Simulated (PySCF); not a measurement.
# How long does PBE0 take for C4H4FP?

C4H4FP (SMILES C#CCP=CF) has 10 atoms, and is taken here as neutral and with spin multiplicity 1. An NMR calculation at the PBE0/pcSseg-1 level (129 basis functions) needed 23 s in PySCF, on 1 thread of an Intel Xeon Platinum 8375C (Ice Lake). Every run below took under a minute.

Neighbour distances: C–P 1.67 to 1.88 Å, C–F 1.34 Å, C–C 1.20 to 1.44 Å, C–H 1.05 to 1.09 Å. NMR calculations, run with PySCF 2.14.0 (with in-house routines). Settings: pcSseg-1 (129 functions); density fitting. Each one ran with 1 thread of an Intel Xeon Platinum 8375C (Ice Lake).

| Method | Mean C shielding (ppm) | Mean H shielding (ppm) | HOMO–LUMO gap (eV) | Wall time | Notes |
| --- | --- | --- | --- | --- | --- |
| PBE | 88.2 | 27.47 | 3.75 | 14 s |  |
| PBE0 | 90.8 | 27.58 | 5.70 | 23 s | also field gradients and fields on a grid |

No ratio is drawn from the two times, since the runs differ in settings.

Times are wall-clock times, each measured once on a host shared with other jobs, which makes it rough. Results belong to these settings; their convergence is not shown here.
